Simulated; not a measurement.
The cost of calculations on C2H3BN

C2H3BN has 7 atoms, and is taken here as neutral and with spin multiplicity 2. A run at the CCSD(T)/def2-TZVPP level (166 basis functions) took 2.0 min, on 2 threads of an Arm Neoverse V2. Every run below took under five minutes.

Neighbour distances include: C–N 1.28 Å, C–C 1.40 Å, B–C 1.36 Å, N–H 1.02 Å. Single points, computed with an electronic-structure code. Settings: def2-TZVPP (166 functions); unrestricted. Each one ran with 2 threads of an Arm Neoverse V2.

Method     Energy (hartree)  Correlation energy (hartree)  Wall time  Notes
PBE-D4     −157.33007        –                             8.0 s
r²SCAN-D4  −157.44050        –                             18 s
B3LYP-D4   −157.55018        –                             8.5 s
PBE0-D4    −157.33777        –                             9.0 s
ωB97M-V    −157.46638        –                             32 s
CCSD(T)    −157.17425        −0.62312                      2.0 min    4 frozen orbitals

No ratio to PBE-D4 is drawn for the higher levels, because of different settings or searches for a lower state. ⟨S²⟩ of the unrestricted determinant reaches 0.99, against 0.75 for a pure spin state.

The CCSD(T) run was launched with:
    dft run in.yaml --threads 2 --pin off --events-out ev --progress --plain --max-ram 4352MiB

Times are wall-clock times, each measured once on a host shared with other jobs, which makes it rough. The times of the program are those of a development build of December 2026. Unless noted, its times include a search for a lower state from other starts. Results belong to these settings; their convergence is not shown here.
